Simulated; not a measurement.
# C2H9InOS: results and run times by method

C2H9InOS has 14 atoms, and is taken here as neutral and with spin multiplicity 1. A run at the CCSD(T)/def2-SVP level (131 basis functions) took 15 s, on 4 threads of an Intel Xeon Platinum 8259CL (Cascade Lake).

Neighbour distances include: In–S 2.47 Å, In–O 2.45 Å, In–C 2.14 to 2.15 Å, S–H 1.34 Å. Single points, computed with an electronic-structure code. Settings: core potential. Hardware for each run: 4 threads of an Intel Xeon Platinum 8259CL (Cascade Lake).

| Method | Basis | Energy (hartree) | Correlation energy (hartree) | HOMO–LUMO gap (eV) | Dipole (D) | Wall time | Notes |
| --- | --- | --- | --- | --- | --- | --- | --- |
| BLYP-D4 | def2-TZVPP (311 functions) | −745.21147 | – | 4.63 | – | 3.4 s |  |
| revPBE-D4 | def2-TZVPP (311 functions) | −745.26196 | – | 4.83 | – | 3.2 s |  |
| B97M-V | def2-TZVPP (311 functions) | −745.18754 | – | 5.27 | – | 12 s |  |
| r²SCAN-D4 | def2-TZVPP (311 functions) | −745.26808 | – | 5.57 | 2.56 | 6.5 s | also forces |
| HSE06-D4 | def2-TZVPP (311 functions) | −744.97782 | – | 6.03 | – | 6.0 s |  |
| LC-ωPBE | def2-TZVPP (311 functions) | −745.14021 | – | 11.31 | – | 4.5 s |  |
| PBE0-D4 | def2-TZVPP (311 functions) | −744.99609 | – | 6.78 | – | 5.5 s |  |
| PBE-QIDH | def2-TZVPP (311 functions) | −744.68190 | – | – | – | 10 s | 12 frozen orbitals |
| MP2 | def2-TZVPP (311 functions) | −743.80397 | −1.10348 | – | – | 7.5 s | 12 frozen orbitals |
| RPA@PBE | def2-TZVPP (311 functions) | −744.38862 | −1.75343 | – | – | 12 s | 12 frozen orbitals |
| CCSD(T) | def2-SVP (131 functions) | −743.18013 | −0.80975 | – | – | 15 s | 12 frozen orbitals |

On like hardware and at like settings, PBE-QIDH/def2-TZVPP took about 3.0 times as long as BLYP-D4/def2-TZVPP, MP2/def2-TZVPP about 2.2 times and RPA@PBE/def2-TZVPP about 3.4 times. No ratio to BLYP-D4/def2-TZVPP is drawn for r²SCAN-D4/def2-TZVPP or CCSD(T)/def2-SVP, since the runs differ in settings.

The CCSD(T)/def2-SVP run was launched with `dft run in.yaml --threads 4 --pin off --events-out ev --progress --plain --max-ram 11315MiB`.

Each time is the wall time of a single run on a shared host, where other jobs can slow it. The program was a development build of December 2026, and later builds may differ in speed. Unless noted, its times include a search for a lower state from other starts. Results belong to these settings; their convergence is not shown here.
